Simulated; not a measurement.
# The cost of calculations on Si215Te

The system is a supercell of composition Si215Te. A run at the HSE06 level (216 atoms, 1×1×1 shifted k mesh) finished in 3.5 min, on one NVIDIA H100 GPU and 11 threads of an AMD EPYC 7R13 (Zen 3). Every run below took under five minutes.

Cell: 216 atoms, edges of 16.298 Å, angles of 90°, 20.04 Å³ per atom. Single point with forces, populations and analysis of states, computed with an electronic-structure code. Settings: plane waves to 420 eV with PAW; a 1×1×1 shifted k mesh; no spin polarisation; symmetry off. HSE06 took 3.5 min on one NVIDIA H100 GPU and 11 threads of an AMD EPYC 7R13 (Zen 3). Result: largest force 0.092 eV/Å.

At one k point in this cell, the results of HSE06 may be off.

Another structure of this composition, at the start: 216 atoms, edges of 16.409 Å, angles of 90°, 20.46 Å³ per atom. Relaxation of the atoms, run with an electronic-structure code. Settings: plane waves to 420 eV with PAW (an earlier set); a 1×1×1 k mesh; no spin polarisation. PBE took 21 s on one NVIDIA H100 GPU and 4 threads of an AMD EPYC 7R13 (Zen 3). Result: gap 0.26 eV.

The HSE06 run was launched with `dft run in.yaml --threads 11 --pin off --max-ram 161500MiB --runs-dir r --events-out ev --progress --plain --backend cuda --devices 0, --max-vram 75GiB`.

Each time is the wall time of a single run on a host shared with other jobs, which makes it rough. Other jobs may have used the GPU too. The times of the program are those of a development build of December 2026. Gaps lie between the cell's highest filled and lowest empty level on the k mesh. The results hold for the settings shown, and need not be converged.
